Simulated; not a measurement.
# How long does CCSD(T) take for C5H8N2O?

C5H8N2O (SMILES CC=C(N)C=NC=O) has 16 atoms, and is taken here as neutral and with spin multiplicity 1. A run at the CCSD(T)/def2-SVP level (152 basis functions) took 3.7 min, on 2 threads of an AMD EPYC (Zen 3). Every run below took under five minutes.

Neighbour distances include: C–O 1.20 Å, C–N 1.28 to 1.40 Å, C–C 1.36 to 1.49 Å, N–H 1.01 Å. Single points, computed with an electronic-structure code. Each run used 2 threads of an AMD EPYC (Zen 3).

| Method | Basis | Energy (hartree) | Correlation energy (hartree) | Wall time | Notes |
| --- | --- | --- | --- | --- | --- |
| MP2 | def2-TZVPP (360 functions) | −379.31412 | −1.44379 | 59 s | 8 frozen orbitals |
| CCSD(T) | def2-SVP (152 functions) | −378.71269 | −1.27581 | 3.7 min | 8 frozen orbitals |

No cost ratio is given, since the runs differ in settings.

Another geometry was used too. Neighbour distances include: C–O 1.20 Å, C–N 1.26 to 1.39 Å, C–C 1.35 to 1.49 Å, N–H 1.01 Å. Single point, computed with an electronic-structure code. Settings: def2-SVP (152 functions); no search from other starts. r²SCAN-D4 took 9.0 s on 2 threads of an AMD EPYC (Zen 3). Result: energy −379.54114 hartree, HOMO–LUMO gap 2.83 eV.

The CCSD(T)/def2-SVP run was launched with `dft run input.yaml --threads 2 --pin off --max-ram 5220MiB --events-out events.jsonl --progress --plain --runs-dir runs`.

Times are wall-clock times, each measured once on a shared host, where other jobs can slow it. The program was a development build of December 2026, and later builds may differ in speed. Unless noted, its times include a search for a lower state from other starts. The results hold for the settings shown, and need not be converged.
